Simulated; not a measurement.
# How long does CCSD(T) take for C5H3FO2?

C5H3FO2 (SMILES O=CC1=C(F)C(=O)C1) has 11 atoms, and is taken here as neutral and with spin multiplicity 1. A run at the CCSD(T)/def2-SVP level (127 basis functions) took 17 s, on 2 threads of an AMD EPYC 9R45 (Zen 5). Every run below took under a minute.

Neighbour distances: C–F 1.30 Å, C–O 1.19 to 1.21 Å, C–C 1.36 to 1.55 Å, C–H 1.10 to 1.12 Å. Single points, computed with an electronic-structure code. Hardware for each run: 2 threads of an AMD EPYC 9R45 (Zen 5).
- MP2 (def2-TZVPP, 290 functions; 8 frozen orbitals): 6.3 s; energy −441.82048 hartree, correlation energy −1.46787 hartree
- CCSD(T) (def2-SVP, 127 functions; 8 frozen orbitals): 17 s; energy −441.07953 hartree, correlation energy −1.25126 hartree

No cost ratio is given, since the runs differ in settings.

Another geometry was used too. Neighbour distances: C–F 1.32 Å, C–O 1.19 to 1.20 Å, C–C 1.36 to 1.54 Å, C–H 1.09 to 1.11 Å. Single point, computed with an electronic-structure code. Settings: def2-SVP (127 functions); no search from other starts. r²SCAN-D4 took 1.3 s on 2 threads of an AMD EPYC 9R45 (Zen 5). Result: energy −441.98842 hartree, HOMO–LUMO gap 2.69 eV.

The CCSD(T)/def2-SVP run was launched with `dft run input.yaml --threads 2 --pin off --max-ram 5220MiB --events-out events.jsonl --progress --plain --runs-dir runs`.

Times are wall-clock times, each measured once on a host shared with other jobs, which makes it rough. The program was a development build of December 2026, and later builds may differ in speed. Unless noted, its times include a search for a lower state from other starts. The results hold for the settings shown, and need not be converged.
